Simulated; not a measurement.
# The cost of calculations on W2O4

W2O4 has 6 atoms, and is taken here as neutral and with spin multiplicity 1. A run at the CCSD(T)/def2-SVP level (120 basis functions) finished in 41 s, on 4 threads of an Arm Neoverse V2, building on an earlier run. Every run below took under a minute.

Neighbour distances: W–W 2.55 Å, W–O 1.69 to 2.11 Å. Single points, run with an electronic-structure code. Settings: no search from other starts; core potential; started from an earlier run. Hardware for each run: 4 threads of an Arm Neoverse V2.

| Method | Basis | Energy (hartree) | Correlation energy (hartree) | HOMO–LUMO gap (eV) | Dipole (D) | Wall time | Notes |
| --- | --- | --- | --- | --- | --- | --- | --- |
| BLYP-D4 | def2-TZVP (204 functions) | −435.36908 | – | 0.79 | – | 2.2 s |  |
| PBE-D4 | def2-TZVP (204 functions) | −435.18646 | – | 0.84 | – | 1.8 s |  |
| r²SCAN-D4 | def2-TZVP (204 functions) | −435.30252 | – | 1.15 | 6.27 | 4.7 s | also forces |
| B3LYP-D4 | def2-TZVP (204 functions) | −435.40274 | – | 2.18 | – | 3.0 s |  |
| PBE0-D4 | def2-TZVP (204 functions) | −435.00408 | – | 2.59 | – | 4.3 s |  |
| MP2 | def2-TZVP (204 functions) | −434.20055 | −1.83277 | – | – | 4.1 s | 4 frozen orbitals |
| RPA@PBE | def2-TZVP (204 functions) | −434.75931 | −2.53465 | – | – | 6.5 s | 4 frozen orbitals |
| CCSD(T) | def2-SVP (120 functions) | −433.44419 | −1.51399 | – | – | 41 s | 4 frozen orbitals |

No ratio to PBE-D4/def2-TZVP is drawn for the higher levels, because of different settings or a start from an earlier run. The T1 diagnostic reaches 0.062, so coupled cluster is less dependable here than usual.

The CCSD(T)/def2-SVP run was launched with `dft run in.yaml --threads 4 --pin off --events-out ev --progress --plain --max-ram 4787MiB`.

Times are wall-clock times, each measured once on a shared host, where other jobs can slow it. The program was a development build of December 2026, and later builds may differ in speed. Results belong to these settings; their convergence is not shown here.
